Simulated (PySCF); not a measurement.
# C6H10 at 2 levels of theory: results, times and hardware

C6H10 (SMILES C=CC=CCC) has 16 atoms, and is taken here as neutral and with spin multiplicity 1. A TDDFT calculation at the PBE0/def2-SVPD level (200 basis functions) finished in 28 s in PySCF, on 1 thread of an Arm Neoverse V1. Every run below took under a minute.

Neighbour distances: C–C 1.33 to 1.53 Å, C–H 1.08 to 1.09 Å. TDDFT calculations with polarisability, run with PySCF 2.14.0 (with in-house routines). Settings: def2-SVPD (200 functions); density fitting. Hardware for each run: 1 thread of an Arm Neoverse V1.

| Method | Lowest singlet excitation (eV) | HOMO–LUMO gap (eV) | Wall time | Notes |
| --- | --- | --- | --- | --- |
| KT2 | 5.72 | 3.95 | 31 s | 3 singlets and 5 triplets; Tamm–Dancoff |
| PBE0 | 5.67 | 5.83 | 28 s | 6 singlets and 2 triplets; also fields on a grid |

No cost ratio is given, since the runs differ in settings.

Times are wall-clock times, each measured once on a shared host, where other jobs can slow it. Results belong to these settings; their convergence is not shown here.
